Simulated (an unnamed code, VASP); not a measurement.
# What r²SCAN cost for MoRu14

The system is a slab of composition MoRu14. A relaxation of the atoms at the r²SCAN level (15 atoms, 9×9×1 k mesh) took 2.1 min in the unnamed code, on 4 threads of an Intel Xeon Platinum 8375C (Ice Lake).

Starting cell: 15 atoms, edges of 4.682, 4.682 and 20.541 Å, angles of 90°, 90° and 120°. Relaxation of the atoms, run with the unnamed code. Settings: plane waves to 500 eV with PAW (an earlier set); a 9×9×1 k mesh; no spin polarisation. r²SCAN took 2.1 min on 4 threads of an Intel Xeon Platinum 8375C (Ice Lake). Result: no gap.

Another structure of this composition, at the start: 15 atoms, edges of 4.711, 4.711 and 20.594 Å, angles of 90°, 90° and 120°. Relaxation of the atoms, computed with VASP 6.6.1. Settings: plane waves to 450 eV with PAW (Mo_sv, Ru_pv); a 9×9×1 k mesh; no spin polarisation; PBE. Result: no gap.

The r²SCAN run was launched with `dft run input.yaml --threads 4 --pin off --max-ram 10240MiB --backend cpu --events-out ev --progress --plain --runs-dir out`.

Each time is the wall time of a single run on a host shared with other jobs, which makes it rough. The times of the unnamed code are those of a development build of December 2026. The results hold for the settings shown, and need not be converged.
